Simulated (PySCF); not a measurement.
# What PBE and PBE0 cost for C3H8OSi

C3H8OSi (SMILES C[SiH2]C(C)=O) has 13 atoms, and is taken here as neutral and with spin multiplicity 1. An NMR calculation at the PBE0/pcSseg-2 level (299 basis functions) finished in 33 s in PySCF, on 1 thread of an Arm Neoverse V1. Every run below took under five minutes.

Neighbour distances include: Si–C 1.87 to 1.94 Å, C–O 1.21 Å, C–C 1.51 Å, Si–H 1.50 Å. NMR calculations, computed with PySCF 2.14.0 (with in-house routines). Settings: pcSseg-2 (299 functions); density fitting. Each one ran with 1 thread of an Arm Neoverse V1.

| Method | Mean C shielding (ppm) | Mean H shielding (ppm) | HOMO–LUMO gap (eV) | Wall time |
| --- | --- | --- | --- | --- |
| PBE | 86.1 | 29.10 | 3.14 | 52 s |
| BHandHLYP | 90.2 | 29.45 | 8.35 | 33 s |
| LC-ωPBE | 91.3 | 29.30 | 10.83 | 63 s |
| PBE0 | 90.3 | 29.20 | 5.71 | 33 s |

On like hardware and at like settings, PBE0 took about 0.63 times as long as PBE. A ratio under one can come from fewer iterations or a quieter host.

Each time is the wall time of a single run on a host shared with other jobs, which makes it rough. The results hold for the settings shown, and need not be converged.
